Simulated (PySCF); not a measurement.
C5H13NSi2: results and run times by method

C5H13NSi2 (SMILES C=CC[SiH]1CC[SiH2]N1) has 21 atoms, and is taken here as neutral and with spin multiplicity 1. An NMR calculation at the PBE0/pcSseg-1 level (215 basis functions) finished in 38 s in PySCF, on 1 thread of an Intel Xeon Platinum 8488C (Sapphire Rapids). Every run below took under a minute.

Neighbour distances include: Si–N 1.75 Å, Si–C 1.89 Å, C–C 1.34 to 1.54 Å, Si–H 1.50 Å. NMR calculations, run with PySCF 2.14.0 (with in-house routines). Settings: pcSseg-1 (215 functions); density fitting. Each one ran with 1 thread of an Intel Xeon Platinum 8488C (Sapphire Rapids).

Method  Mean C shielding (ppm)  Mean H shielding (ppm)  HOMO–LUMO gap (eV)  Wall time  Notes
PBE0    123.6                   28.31                   7.06                38 s       continuum solvent, benzene
WP04    111.5                   28.96                   6.15                37 s

No ratio is drawn from the two times, since the runs differ in settings.

Times are wall-clock times, each measured once on a host shared with other jobs, which makes it rough. The results hold for the settings shown, and need not be converged.
